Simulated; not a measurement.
# CH3AlF2Si: results and run times by method

CH3AlF2Si (SMILES F[Si]1(F)[CH2][AlH]1) has 8 atoms, and is taken here as neutral and with spin multiplicity 3, which need not be its ground state. A run at the CCSD(T)/cc-pVDZ level (93 basis functions) needed 2.4 min, on 1 thread of an Arm Neoverse V1. Every run below took under five minutes.

Neighbour distances include: Al–Si 2.33 Å, Si–F 1.59 to 1.60 Å, Si–C 1.86 Å, Al–C 1.98 Å. Single points, run with an electronic-structure code. Settings: cc-pVDZ (93 functions); unrestricted. Each run used 1 thread of an Arm Neoverse V1.

| Method | Energy (hartree) | Correlation energy (hartree) | Wall time | Notes |
| --- | --- | --- | --- | --- |
| PBE | −770.96116 | – | 20 s |  |
| SVWN5 | −767.64558 | – | 11 s |  |
| r²SCAN | −771.33851 | – | 54 s |  |
| HF | −769.31693 | – | 11 s |  |
| B3LYP | −771.51930 | – | 28 s |  |
| CAM-B3LYP | −771.41540 | – | 36 s |  |
| PBE0 | −771.01816 | – | 30 s |  |
| MP2 | −769.96939 | −0.65245 | 8.7 s | 13 frozen orbitals |
| CCSD(T) | −770.01883 | −0.70190 | 2.4 min | 13 frozen orbitals |

No ratio to PBE is drawn for the higher levels, because of different settings or searches for a lower state. MP2 gives 93 % of the correlation energy of CCSD(T).

Neighbour distances include: Al–Si 2.33 Å, Si–F 1.59 to 1.60 Å, Si–C 1.86 Å, Al–C 1.98 Å. Single point, run with an electronic-structure code. Settings: 6-31++G** (116 functions); unrestricted; density fitting. RPA@HF (13 frozen orbitals) took 9.1 s on 2 threads of an Intel Xeon at 2.5 GHz. Result: energy −770.01387 hartree, correlation energy −0.70301 hartree.

The CCSD(T)/cc-pVDZ run was launched with `dft run job.yaml --threads 1 --pin off --max-ram 2610MiB --events-out events.jsonl --progress --plain --runs-dir runs`.

Each time is the wall time of a single run on a shared host, where other jobs can slow it. The times of the program are those of a development build of December 2026. Unless noted, its times include a search for a lower state from other starts. The results hold for the settings shown, and need not be converged.
